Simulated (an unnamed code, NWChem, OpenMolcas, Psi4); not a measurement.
How long does CCSD(T) take for C4H6S?

C4H6S (SMILES C1=CSCC1) has 11 atoms, and is taken here as neutral and with spin multiplicity 3, which need not be its ground state. A run at the CCSD(T)/def2-SVP level (104 basis functions) finished in 97 s in the unnamed code, on 1 thread of an Intel Xeon 6975P-C (Granite Rapids).

Neighbour distances: C–S 1.75 to 1.82 Å, C–C 1.33 to 1.53 Å, C–H 1.08 to 1.10 Å. Single points, computed with the unnamed code. Settings: def2-SVP (104 functions); unrestricted. Each one ran with 1 thread of an Intel Xeon 6975P-C (Granite Rapids).

Method    Energy (hartree)  Correlation energy (hartree)  Wall time  Notes
BLYP      −553.73485        –                             8.4 s
PBE       −553.44872        –                             8.1 s
r²SCAN    −553.71306        –                             14 s
HF        −552.11343        –                             4.8 s
HSE06     −553.49062        –                             13 s
PBE0      −553.50733        –                             11 s
ωB97M-V   −553.72042        –                             71 s
B2PLYP    −553.49987        –                             14 s       9 frozen orbitals
MP2       −552.74644        −0.63301                      5.4 s      9 frozen orbitals
RPA@PBE0  −553.05782        −0.97134                      21 s       9 frozen orbitals
CCSD(T)   −552.83217        −0.71874                      97 s       9 frozen orbitals

No ratio to PBE is drawn for the higher levels, because of different settings or searches for a lower state. MP2 gives 88 % of the correlation energy of CCSD(T).

The geometry is the same as above. Single points, run with Psi4 1.11. Settings: def2-SVP (104 functions); unrestricted.

Method      Energy (hartree)  Correlation energy (hartree)  Dipole (D)  Notes
BLYP        −553.73485        –                             1.33        also forces
r²SCAN      −553.71309        –                             1.46
HF          −552.11343        –                             1.61
PBE0        −553.50733        –                             1.43        also forces
DSD-PBEP86  −553.14432        –                             –           9 frozen orbitals; density fitting for correlation
MP2         −552.74644        −0.63301                      –           9 frozen orbitals
MP3         −552.79650        −0.68307                      –           9 frozen orbitals
CCSD        −552.80825        −0.69483                      –           9 frozen orbitals

At the same numerical settings on the same kind of machine, PBE0 took about as long as BLYP. No ratio to BLYP is drawn for the other higher levels, since the runs differ in hardware or settings. MP2 gives 91 % of the correlation energy of CCSD.

The geometry is the same as above. Single points, computed with NWChem 7.3.0. Settings: def2-SVP (104 functions); unrestricted.

Method  Energy (hartree)  Correlation energy (hartree)  Dipole (D)  Notes
PBE     −553.44872        –                             –
r²SCAN  −553.71305        –                             1.46
HF      −552.11343        –                             1.61
B3LYP   −553.84593        –                             1.36
B2PLYP  −553.49986        –                             –           9 frozen orbitals
MP2     −552.74644        −0.63301                      –           9 frozen orbitals

The geometry is the same as above. Single points, computed with OpenMolcas 26.06. Settings: def2-SVP (104 functions); unrestricted. Each one ran with 1 thread of an Arm Neoverse V1.

Method  Energy (hartree)  Dipole (D)
PBE     −553.44872        1.39
r²SCAN  −553.71303        1.46
HF      −552.11343        1.61
B3LYP   −553.84592        1.36

The CCSD(T) run was launched with:
    dft run input.yaml --threads 1 --pin off --max-ram 3480MiB --events-out events.jsonl --progress --plain --runs-dir runs

Times are wall-clock times, each measured once on a host shared with other jobs, which makes it rough. The unnamed code was a development build of December 2026, and later builds may differ in speed. Unless noted, its times include a search for a lower state from other starts. The results hold for the settings shown, and need not be converged.
